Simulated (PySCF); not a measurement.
C4H8P: results and run times by method

C4H8P has 13 atoms, and is taken here with a charge of +1 and with spin multiplicity 1. A TDDFT calculation at the B3LYP/def2-SVPD level (168 basis functions) needed 17 s in PySCF, on 1 thread of an Intel Xeon Platinum 8488C (Sapphire Rapids).

Neighbour distances: C–P 1.97 Å, C–C 1.29 to 1.59 Å, P–H 1.38 to 1.48 Å, C–H 1.03 to 1.19 Å. TDDFT calculation with polarisability, computed with PySCF 2.14.0 (with in-house routines). Settings: def2-SVPD (168 functions); density fitting. B3LYP (5 singlets and 2 triplets) took 17 s on 1 thread of an Intel Xeon Platinum 8488C (Sapphire Rapids). Result: lowest singlet excitation 3.66 eV, HOMO–LUMO gap 4.78 eV.

The geometry is the same as above. NMR calculation with field gradients, computed with PySCF 2.14.0 (with in-house routines). Settings: pcSseg-1 (132 functions); density fitting. PBE0 took 15 s on 1 thread of an Intel Xeon Platinum 8488C (Sapphire Rapids). Result: mean C shielding 103.6 ppm, mean H shielding 27.28 ppm, HOMO–LUMO gap 5.14 eV.

Each time is the wall time of a single run on a host shared with other jobs, which makes it rough. The results hold for the settings shown, and need not be converged.
